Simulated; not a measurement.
CHF3OSi at 2 levels of theory: results, times and hardware

CHF3OSi has 7 atoms, and is taken here as neutral and with spin multiplicity 1. A run at the r²SCAN-D4/def2-SVP level (93 basis functions) finished in 5.4 s, on 1 thread of an AMD EPYC (Zen 3). Every run below took under ten seconds.

Neighbour distances: Si–F 1.63 Å, C–F 1.33 Å, C–O 1.18 Å, C–H 1.10 Å. No bond of normal length joins CHFO and SiF2, which come within 2.60 Å. Single points, run with an electronic-structure code. Each run used 1 thread of an AMD EPYC (Zen 3).

Method     Basis                    Energy (hartree)  HOMO–LUMO gap (eV)  Wall time  Notes
r²SCAN-D4  def2-SVP (93 functions)  −702.41197        4.75                5.4 s      no search from other starts
HF         STO-3G (35 functions)    −691.52456        –                   0.74 s

No ratio is drawn from the two times, since the runs differ in settings.

The r²SCAN-D4/def2-SVP run was launched with:
    dft run input.yaml --threads 1 --pin off --max-ram 2610MiB --events-out events.jsonl --progress --plain --runs-dir runs

Each time is the wall time of a single run on a host shared with other jobs, which makes it rough. The times of the program are those of a development build of December 2026. Unless noted, its times include a search for a lower state from other starts. The results hold for the settings shown, and need not be converged.
